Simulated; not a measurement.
CAlCl: results and run times by method

CAlCl has 3 atoms, and is taken here as neutral and with spin multiplicity 1. A run at the CCSDT(Q)/cc-pVTZ level (98 basis functions) took 28 s, on one NVIDIA H100 GPU and 2 threads of an AMD EPYC 7R13 (Zen 3).

Neighbour distances: Al–Cl 2.09 Å, Al–C 1.93 Å. Single points, computed with an electronic-structure code.

Method    Basis                       Energy (hartree)  Correlation energy (hartree)  Wall time  Hardware                                             Notes
PBE       cc-pVTZ (98 functions)      −740.25672        –                             13 s       1 thread, AMD EPYC 7R13 (Zen 3)                      unrestricted
B97M-V    cc-pVTZ (98 functions)      −740.45323        –                             33 s       1 thread, AMD EPYC 7R13 (Zen 3)                      unrestricted
r²SCAN    cc-pVTZ (98 functions)      −740.55324        –                             15 s       1 thread, AMD EPYC 7R13 (Zen 3)                      unrestricted
HF        cc-pVTZ (98 functions)      −739.20406        –                             13 s       1 thread, AMD EPYC 7R13 (Zen 3)                      unrestricted
B3LYP     cc-pVTZ (98 functions)      −740.66488        –                             12 s       1 thread, AMD EPYC 7R13 (Zen 3)                      unrestricted
PBE0      cc-pVTZ (98 functions)      −740.31332        –                             11 s       1 thread, AMD EPYC 7R13 (Zen 3)                      unrestricted
ωB97M-V   cc-pVTZ (98 functions)      −740.57108        –                             33 s       1 thread, AMD EPYC 7R13 (Zen 3)                      unrestricted
B2PLYP    cc-pVTZ (98 functions)      −740.34938        –                             13 s       1 thread, AMD EPYC 7R13 (Zen 3)                      11 frozen orbitals; unrestricted
RPA@PBE   cc-pVTZ (98 functions)      −739.80703        −0.63569                      16 s       1 thread, AMD EPYC 7R13 (Zen 3)                      11 frozen orbitals; unrestricted
CCSD(T)   cc-pVTZ (98 functions)      −739.59177        −0.43557                      6.0 s      1 thread, AMD EPYC 7R13 (Zen 3)                      11 frozen orbitals
CCSD(T)   def2-QZVPP (197 functions)  −739.63526        −0.46826                      87 s       1 thread, Intel Xeon Platinum 8259CL (Cascade Lake)  11 frozen orbitals
CCSDT(Q)  cc-pVTZ (98 functions)      −739.60069        −0.44449                      28 s       1 × NVIDIA H100 + 2 threads, AMD EPYC 7R13 (Zen 3)   11 frozen orbitals

No ratio to PBE/cc-pVTZ is drawn for the higher levels, because of different hardware or settings or searches for a lower state. ⟨S²⟩ of the unrestricted determinant reaches 1.16, against 0.00 for a pure spin state. CCSDT(Q)/cc-pVTZ lies 8.92 millihartree below CCSD(T)/cc-pVTZ.

The CCSDT(Q)/cc-pVTZ run was launched with:
    dft run in.yaml --threads 2 --pin off --events-out ev --progress --plain --max-ram 24576MiB --backend cuda --devices 0, --max-vram 18GiB

Each time is the wall time of a single run on a shared host, where other jobs can slow it. Other jobs may have used the GPU too. The program was a development build of December 2026, and later builds may differ in speed. Unless noted, its times include a search for a lower state from other starts. Results belong to these settings; their convergence is not shown here.
